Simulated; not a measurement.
# NiCu: results and run times by method

NiCu (SMILES [Ni][Cu]) has 2 atoms, and is taken here as neutral and with spin multiplicity 2. A geometry optimisation at the B2PLYP/def2-TZVPP level (128 basis functions) finished in 3.6 min, on 2 threads of an Intel Xeon at 2.5 GHz (Skylake/Cascade Lake). Every run below took under ten minutes.

Neighbour distances at the start: Ni–Cu 2.29 Å. Geometry optimisations, computed with an electronic-structure code. Settings: def2-TZVPP (128 functions); unrestricted. Hardware for each run: 2 threads of an Intel Xeon at 2.5 GHz (Skylake/Cascade Lake).

| Method | Energy (hartree) | Dipole (D) | Wall time | Notes |
| --- | --- | --- | --- | --- |
| PBE-D4 | −3148.36439 | 0.19 | 3.7 min |  |
| r²SCAN-D4 | −3148.79950 | 0.12 | 7.4 min |  |
| B3LYP-D4 | −3148.94069 | 0.15 | 2.7 min |  |
| B2PLYP | −3148.38550 | – | 3.6 min | 14 frozen orbitals |

No ratio to PBE-D4 is drawn for r²SCAN-D4, B3LYP-D4 or B2PLYP, because of possibly different numbers of steps.

The B2PLYP run was launched with `dft run input.yaml --threads 2 --pin off --max-ram 5120MiB --backend cpu --events-out ev --progress --plain --runs-dir out`.

Times are wall-clock times, each measured once on a host shared with other jobs, which makes it rough. The times of the program are those of a development build of December 2026. Unless noted, its times include a search for a lower state from other starts. The results hold for the settings shown, and need not be converged.
